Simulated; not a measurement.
# C5H3N3O3Si: results and run times by method

C5H3N3O3Si has 15 atoms, and is taken here as neutral and with spin multiplicity 3, which need not be its ground state. A run at the PBE0-D4/def2-TZVP level (396 basis functions) needed 9.5 s, on one NVIDIA H100 GPU and 2 threads of an AMD EPYC 7R13 (Zen 3). Every run below took under ten seconds.

Neighbour distances include: Si–N 1.72 Å, Si–C 1.85 Å, C–O 1.18 Å, C–N 1.21 Å. Single points, run with an electronic-structure code. Settings: def2-TZVP (396 functions); unrestricted; no search from other starts. Hardware for each run: one NVIDIA H100 GPU and 2 threads of an AMD EPYC 7R13 (Zen 3).

| Method | Energy (hartree) | Wall time | Notes |
| --- | --- | --- | --- |
| PBE-D4 | −871.22265 | 7.5 s | started from an earlier run |
| r²SCAN-D4 | −871.68840 | 7.0 s | started from an earlier run |
| PBE0-D4 | −871.23436 | 9.5 s |  |

No ratio to PBE-D4 is drawn for r²SCAN-D4 or PBE0-D4, because of different settings or a start from an earlier run.

The PBE0-D4 run was launched with `dft run in.yaml --threads 2 --pin off --events-out ev --progress --plain --max-ram 32768MiB --backend cuda --devices 0, --max-vram 18GiB`.

Times are wall-clock times, each measured once on a host shared with other jobs, which makes it rough. Other jobs may have used the GPU too. The program was a development build of December 2026, and later builds may differ in speed. Results belong to these settings; their convergence is not shown here.
